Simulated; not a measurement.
# C48H24ClFeN8 at 6 levels of theory: results, times and hardware

C48H24ClFeN8 has 82 atoms, and is taken here as neutral and with spin multiplicity 4, which need not be its ground state. A run at the MP2/def2-SVP level (953 basis functions) needed 52 s, on one NVIDIA H100 GPU and 11 threads of an AMD EPYC 7R13 (Zen 3), building on an earlier run.

Neighbour distances include: Fe–Cl 2.23 Å, Fe–N 1.97 Å, C–N 1.32 to 1.38 Å, C–C 1.39 to 1.46 Å. Single points, computed with an electronic-structure code. Settings: unrestricted; no search from other starts. Hardware for each run: one NVIDIA H100 GPU and 11 threads of an AMD EPYC 7R13 (Zen 3).

| Method | Basis | Energy (hartree) | Correlation energy (hartree) | Wall time | Notes |
| --- | --- | --- | --- | --- | --- |
| PBE-D4 | def2-TZVP (1962 functions) | −4003.58016 | – | 25 s | density fitting; started from an earlier run |
| r²SCAN-D4 | def2-TZVP (1962 functions) | −4005.38669 | – | 33 s | density fitting; started from an earlier run |
| HF | STO-3G (331 functions) | −3943.35186 | – | 21 s |  |
| BHLYP-D4 | def2-TZVP (1962 functions) | −4005.29035 | – | 2.0 min | density fitting; started from an earlier run |
| PBE0-D4 | def2-TZVP (1962 functions) | −4003.68347 | – | 61 s | density fitting; started from an earlier run |
| MP2 | def2-SVP (953 functions) | −3994.86223 | −7.40337 | 52 s | 66 frozen orbitals; started from an earlier run |

No ratio to PBE-D4/def2-TZVP is drawn for the higher levels, because of different settings or a start from an earlier run. ⟨S²⟩ of the unrestricted determinant reaches 13.09, against 3.75 for a pure spin state.

The MP2/def2-SVP run was launched with `dft run in.yaml --threads 11 --pin off --events-out ev --progress --plain --max-ram 174080MiB --backend cuda --devices 0, --max-vram 75GiB`.

Times are wall-clock times, each measured once on a host shared with other jobs, which makes it rough. The times of the program are those of a development build of December 2026. The results hold for the settings shown, and need not be converged.
